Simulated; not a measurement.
CdS2: results and run times by method

The system is a crystal of composition CdS2. A relaxation of cell and atoms at the r²SCAN+rVV10 level (6 atoms, 4×4×6 k mesh) took 72 s, on 2 threads of an Intel Xeon at 2.7 GHz.

Starting cell: 6 atoms, space group P4_2/mnm, edges of 5.893, 5.893 and 3.954 Å, angles of 90°, 22.89 Å³ per atom. Relaxation of cell and atoms, computed with an electronic-structure code. Further output: fields on a grid. Settings: plane waves to 500 eV with PAW; a 4×4×6 k mesh; no spin polarisation. r²SCAN+rVV10 took 72 s on 2 threads of an Intel Xeon at 2.7 GHz. Result: relaxed volume 23.32 Å³/atom, no gap.

Starting cell: 6 atoms, space group P4_2/mnm, edges of 5.767, 5.767 and 3.855 Å, angles of 90°, 21.37 Å³ per atom. Relaxation of cell and atoms, computed with an electronic-structure code. Further output: fields on a grid. Settings: plane waves to 420 eV with PAW; a 4×4×6 k mesh; no spin polarisation. PBEsol took 29 s on 2 threads of an Intel Xeon at 2.7 GHz. Result: relaxed volume 22.89 Å³/atom, no gap.

The r²SCAN+rVV10 run was launched with:
    dft run input.yaml --threads 2 --pin off --max-ram 2211MiB --backend cpu --events-out ev --progress --plain --runs-dir out

Each time is the wall time of a single run on a shared host, where other jobs can slow it. The program was a development build of December 2026, and later builds may differ in speed. The results hold for the settings shown, and need not be converged.
